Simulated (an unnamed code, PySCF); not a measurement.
# The cost of calculations on C3H10N2Si

C3H10N2Si (SMILES N[SiH2]NC1CC1) has 16 atoms, and is taken here as neutral and with spin multiplicity 1.

Neighbour distances include: Si–N 1.72 to 1.73 Å, C–N 1.43 Å, C–C 1.50 Å, Si–H 1.46 to 1.47 Å. Single points, run with the unnamed code. Hardware for each run: 4 threads of an Arm Neoverse V2.
- r²SCAN-D4 (def2-SVP, 138 functions; no search from other starts): 1.6 s; energy −518.91823 hartree
- HF (STO-3G, 44 functions): 0.12 s; energy −511.11514 hartree

No ratio is drawn from the two times, since the runs differ in settings.

Another geometry was used too. Neighbour distances include: Si–N 1.73 Å, C–N 1.42 Å, C–C 1.50 Å, Si–H 1.50 Å. TDDFT calculation with polarisability, computed with PySCF 2.14.0 (with in-house routines). Settings: def2-SVPD (204 functions); density fitting; continuum solvent, chloroform; CAM-B3LYP (6 singlets). Result: lowest singlet excitation 6.33 eV, HOMO–LUMO gap 9.24 eV.

The r²SCAN-D4/def2-SVP run was launched with `dft run input.yaml --threads 4 --pin off --max-ram 7830MiB --events-out events.jsonl --progress --plain --runs-dir runs`.

Each time is the wall time of a single run on a shared host, where other jobs can slow it. The unnamed code was a development build of December 2026, and later builds may differ in speed. Unless noted, its times include a search for a lower state from other starts. The results hold for the settings shown, and need not be converged.
